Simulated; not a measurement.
# How long does CCSD(T) take for C5H9B?

C5H9B (SMILES BC1CC1C=C) has 15 atoms, and is taken here as neutral and with spin multiplicity 1. A run at the CCSD(T)/def2-SVP level (129 basis functions) needed 54 s, on 2 threads of an AMD EPYC (Zen 3).

Neighbour distances: C–C 1.33 to 1.54 Å, B–C 1.53 Å, C–H 1.09 to 1.10 Å, B–H 1.21 Å. Single points, run with an electronic-structure code. Each one ran with 2 threads of an AMD EPYC (Zen 3).
- MP2 (def2-TZVPP, 312 functions; 6 frozen orbitals): 32 s; energy −220.19883 hartree, correlation energy −0.92666 hartree
- CCSD(T) (def2-SVP, 129 functions; 6 frozen orbitals): 54 s; energy −219.89375 hartree, correlation energy −0.85856 hartree

No cost ratio is given, since the runs differ in settings.

Another geometry was used too. Neighbour distances: C–C 1.32 to 1.54 Å, B–C 1.53 Å, C–H 1.08 to 1.09 Å, B–H 1.17 Å. Single point, run with an electronic-structure code. Settings: def2-SVP (129 functions); no search from other starts. r²SCAN-D4 took 6.0 s on 2 threads of an AMD EPYC (Zen 3). Result: energy −220.41886 hartree, HOMO–LUMO gap 4.33 eV.

The CCSD(T)/def2-SVP run was launched with `dft run input.yaml --threads 2 --pin off --max-ram 5220MiB --events-out events.jsonl --progress --plain --runs-dir runs`.

Each time is the wall time of a single run on a shared host, where other jobs can slow it. The program was a development build of December 2026, and later builds may differ in speed. Unless noted, its times include a search for a lower state from other starts. The results hold for the settings shown, and need not be converged.
